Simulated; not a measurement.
# C2H10BFSi2: results and run times by method

C2H10BFSi2 (SMILES BC[SiH]([SiH3])CF) has 16 atoms, and is taken here as neutral and with spin multiplicity 1. A geometry optimisation at the B3LYP/def2-SVP level (142 basis functions) needed 44 s, on 2 threads of an Intel Xeon Platinum 8375C (Ice Lake). Every run below took under a minute.

Neighbour distances at the start include: Si–Si 2.24 Å, Si–C 1.84 to 1.90 Å, C–F 1.40 Å, B–C 1.63 Å. Geometry optimisations, run with an electronic-structure code. Settings: def2-SVP (142 functions).
- PBE: 39 s on 2 threads of an Intel Xeon Platinum 8259CL (Cascade Lake); energy −784.97017 hartree, dipole 1.66 D
- B3LYP: 44 s on 2 threads of an Intel Xeon Platinum 8375C (Ice Lake); energy −785.58612 hartree, dipole 1.55 D

No cost ratio is given, since the runs differ in hardware.

The B3LYP run was launched with `dft run input.yaml --threads 2 --pin off --max-ram 3072MiB --backend cpu --events-out ev --progress --plain --runs-dir out`.

Each time is the wall time of a single run on a shared host, where other jobs can slow it. The times of the program are those of a development build of December 2026. Unless noted, its times include a search for a lower state from other starts. The results hold for the settings shown, and need not be converged.
